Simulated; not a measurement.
The cost of calculations on Li10

Li10 has 10 atoms, and is taken here with a charge of +1 and with spin multiplicity 2. A run at the CCSD(T)/def2-TZVP level (140 basis functions) finished in 1.9 min, on 4 threads of an Arm Neoverse V2, building on an earlier run. Every run below took under five minutes.

Neighbour distances: Li–Li 2.88 to 3.19 Å. Single points, run with an electronic-structure code. Settings: unrestricted; no search from other starts. Hardware for each run: 4 threads of an Arm Neoverse V2.

Method   Basis                      Energy (hartree)  Correlation energy (hartree)  Wall time  Notes
PBE      def2-TZVP (140 functions)  −74.80581         –                             3.4 s      started from an earlier run
revPBE   def2-TZVP (140 functions)  −75.03446         –                             3.7 s      started from an earlier run
B97M-V   def2-TZVP (140 functions)  −75.27371         –                             13 s       started from an earlier run
r²SCAN   def2-TZVP (140 functions)  −74.97039         –                             22 s       started from an earlier run
HF       def2-TZVP (140 functions)  −74.33701         –                             3.1 s      started from an earlier run
B3LYP    6-31G (90 functions)       −75.06706         –                             4.3 s
HSE06    def2-TZVP (140 functions)  −74.83670         –                             4.3 s      started from an earlier run
PBE0     def2-TZVP (140 functions)  −74.84694         –                             6.0 s      started from an earlier run; also forces
RPA@PBE  def2-TZVP (140 functions)  −75.21041         −0.91001                      5.5 s      no frozen orbitals; started from an earlier run
CCSD(T)  def2-TZVP (140 functions)  −74.82643         −0.48942                      1.9 min    no frozen orbitals; started from an earlier run

No ratio to PBE/def2-TZVP is drawn for the higher levels, because of different settings or a start from an earlier run. ⟨S²⟩ of the unrestricted determinant reaches 1.43, against 0.75 for a pure spin state. The T1 diagnostic reaches 0.064, so coupled cluster is less dependable here than usual.

The CCSD(T)/def2-TZVP run was launched with:
    dft run in.yaml --threads 4 --pin off --events-out ev --progress --plain --max-ram 3916MiB

Times are wall-clock times, each measured once on a host shared with other jobs, which makes it rough. The program was a development build of December 2026, and later builds may differ in speed. The results hold for the settings shown, and need not be converged.
